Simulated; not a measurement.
# What r²SCAN and PBE0 cost for BH2F2

BH2F2 has 5 atoms, and is taken here as neutral and with spin multiplicity 2. A geometry optimisation at the PBE0-D4/def2-SVP level (52 basis functions) needed 37 s, on 1 thread of an Arm Neoverse N1.

Neighbour distances at the start: B–F 1.31 Å, B–H 1.20 Å. No bond of normal length joins BHF2 and H, which come within 1.87 Å. Geometry optimisation, computed with an electronic-structure code. Settings: def2-SVP (52 functions); unrestricted. PBE0-D4 took 37 s on 1 thread of an Arm Neoverse N1. Result: energy −225.34779 hartree, dipole 0.81 D.

Neighbour distances at the start: B–F 1.32 Å, B–H 1.19 Å. No bond of normal length joins BHF2 and H, which come within 1.86 Å. Geometry optimisation, computed with an electronic-structure code. Settings: 6-31G* (49 functions); unrestricted. r²SCAN-D4 took 21 s on 1 thread of an Arm Neoverse V1. Result: energy −225.63753 hartree, dipole 0.66 D.

The PBE0-D4/def2-SVP run was launched with `dft run input.yaml --threads 1 --pin off --max-ram 2048MiB --backend cpu --events-out ev --progress --plain --runs-dir out`.

Each time is the wall time of a single run on a shared host, where other jobs can slow it. The times of the program are those of a development build of December 2026. Unless noted, its times include a search for a lower state from other starts. The results hold for the settings shown, and need not be converged.
